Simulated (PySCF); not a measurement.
# How long does PBE0 take for C7H9B?

C7H9B (SMILES BC1=CCC=CC=C1) has 17 atoms, and is taken here as neutral and with spin multiplicity 1. An NMR calculation at the PBE0/6-31++G** level (198 basis functions) took 18 s in PySCF, on 1 thread of an Intel Xeon 6975P-C (Granite Rapids). Every run below took under a minute.

Neighbour distances: C–C 1.34 to 1.49 Å, B–C 1.54 Å, C–H 1.08 to 1.09 Å, B–H 1.17 Å. NMR calculations, computed with PySCF 2.14.0 (with in-house routines). Settings: density fitting. Each one ran with 1 thread of an Intel Xeon 6975P-C (Granite Rapids).

| Method | Basis | Mean C shielding (ppm) | Mean H shielding (ppm) | HOMO–LUMO gap (eV) | Wall time | Notes |
| --- | --- | --- | --- | --- | --- | --- |
| CAM-B3LYP | pcSseg-1 (181 functions) | 58.5 | 25.94 | 7.35 | 23 s | continuum solvent, dimethylsulfoxide |
| PBE0 | 6-31++G** (198 functions) | 84.4 | 25.97 | 5.13 | 18 s |  |

No ratio is drawn from the two times, since the runs differ in settings.

Each time is the wall time of a single run on a host shared with other jobs, which makes it rough. The results hold for the settings shown, and need not be converged.
